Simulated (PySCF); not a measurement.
# C3H8BF3S2: results and run times by method

C3H8BF3S2 (SMILES C[S+](C)[BH2-]SC(F)(F)F) has 17 atoms, and is taken here as neutral and with spin multiplicity 1. An NMR calculation at the PBE0/pcSseg-1 level (207 basis functions) took 47 s in PySCF, on 1 thread of an Intel Xeon Platinum 8259CL (Cascade Lake).

Neighbour distances include: C–S 1.80 Å, B–S 1.88 to 1.98 Å, C–F 1.33 to 1.34 Å, C–H 1.10 Å. NMR calculations, computed with PySCF 2.14.0 (with in-house routines). Settings: pcSseg-1 (207 functions); density fitting. Hardware for each run: 1 thread of an Intel Xeon Platinum 8259CL (Cascade Lake).
- PBE0 (continuum solvent, water): 47 s; mean C shielding 120.6 ppm, mean H shielding 28.79 ppm, HOMO–LUMO gap 7.68 eV
- mPW1PW91: 48 s; mean C shielding 119.6 ppm, mean H shielding 28.99 ppm, HOMO–LUMO gap 7.05 eV

No cost ratio is given, since the runs differ in settings.

Times are wall-clock times, each measured once on a shared host, where other jobs can slow it. The results hold for the settings shown, and need not be converged.
